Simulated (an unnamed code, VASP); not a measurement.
# InBi2Sb3: results and run times by method

The system is a crystal of composition InBi2Sb3. A relaxation of cell and atoms at the r²SCAN+rVV10 level (6 atoms, 4×4×8 k mesh) finished in 3.5 min in the unnamed code, on 2 threads of an Arm Neoverse V2.

Starting cell: 6 atoms, space group Cmmm, edges of 9.355, 9.355 and 3.336 Å, angles of 90°, 90° and 142°, 29.96 Å³ per atom. Relaxation of cell and atoms, run with the unnamed code. Settings: plane waves to 500 eV with PAW; a 4×4×8 k mesh; no spin polarisation. r²SCAN+rVV10 took 3.5 min on 2 threads of an Arm Neoverse V2. Result: relaxed volume 30.32 Å³/atom, no gap.

Starting cell: 6 atoms, space group Cmmm, edges of 6.492, 6.492 and 5.209 Å, angles of 90°, 90° and 118.2°, 32.23 Å³ per atom. Relaxation of cell and atoms, run with VASP 6.6.1. Settings: plane waves to 500 eV with PAW (Bi_d, In_d, Sb); a 4×4×4 k mesh; no spin polarisation; PBEsol. Result: relaxed volume 31.30 Å³/atom, no gap.

The r²SCAN+rVV10 run was launched with `dft run input.yaml --threads 2 --pin off --max-ram 2211MiB --backend cpu --events-out ev --progress --plain --runs-dir out`.

Each time is the wall time of a single run on a host shared with other jobs, which makes it rough. The times of the unnamed code are those of a development build of December 2026. The results hold for the settings shown, and need not be converged.
